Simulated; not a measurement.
# The cost of calculations on Hg2S2

Hg2S2 has 4 atoms, and is taken here with a charge of −1 and with spin multiplicity 2. A run at the PBE0-D4/def2-TZVPD level (184 basis functions) took 7.0 s, on 4 threads of an Arm Neoverse V2, building on an earlier run. Every run below took under a minute.

Neighbour distances: Hg–Hg 2.89 Å, Hg–S 2.52 Å. Single points, computed with an electronic-structure code. Settings: def2-TZVPD (184 functions); unrestricted; no search from other starts; core potential; started from an earlier run. Hardware for each run: 4 threads of an Arm Neoverse V2.
- PBE-D4: 3.5 s; energy −1103.22569 hartree
- r²SCAN-D4: 11 s; energy −1103.56516 hartree
- PBE0-D4: 7.0 s; energy −1103.19568 hartree

No ratio to PBE-D4 is drawn for r²SCAN-D4 or PBE0-D4, because of a start from an earlier run.

The PBE0-D4 run was launched with `dft run in.yaml --threads 4 --pin off --events-out ev --progress --plain --max-ram 3916MiB`.

Times are wall-clock times, each measured once on a shared host, where other jobs can slow it. The times of the program are those of a development build of December 2026. Results belong to these settings; their convergence is not shown here.
